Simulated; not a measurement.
# How long does r²SCAN take for Hg3Cd2O5?

The system is a crystal of composition Hg3Cd2O5. A run at the r²SCAN level (10 atoms, 12×12×12 k mesh) needed 3.6 min, on 4 threads of an Intel Xeon at 2.7 GHz. Every run below took under five minutes.

Cell: 10 atoms, space group R-3m, edges of 14.242 Å, angles of 13.8°, 14.36 Å³ per atom. Single points with forces, stress, bands on a path, DOS, Bader charges, populations and fields on a grid, run with an electronic-structure code. Settings: a 12×12×12 k mesh; no spin polarisation. Hardware for each run: 4 threads of an Intel Xeon at 2.7 GHz.

| Method | Basis | Gap (eV) | Pressure (GPa) | Largest force (eV/Å) | Wall time |
| --- | --- | --- | --- | --- | --- |
| PBE | PAW, 420 eV | none | 0.0 | 0.004 | 3.1 min |
| PBEsol | PAW, 420 eV | none | −6.4 | 0.019 | 2.6 min |
| r²SCAN | PAW, 500 eV | none | −5.0 | 0.016 | 3.6 min |

No ratio to PBE is drawn for r²SCAN, since the runs differ in settings.

The r²SCAN run was launched with `dft run input.yaml --threads 4 --pin off --max-ram 8192MiB --backend cpu --events-out ev --progress --plain --runs-dir out`.

Each time is the wall time of a single run on a host shared with other jobs, which makes it rough. The times of the program are those of a development build of December 2026. Results belong to these settings; their convergence is not shown here.
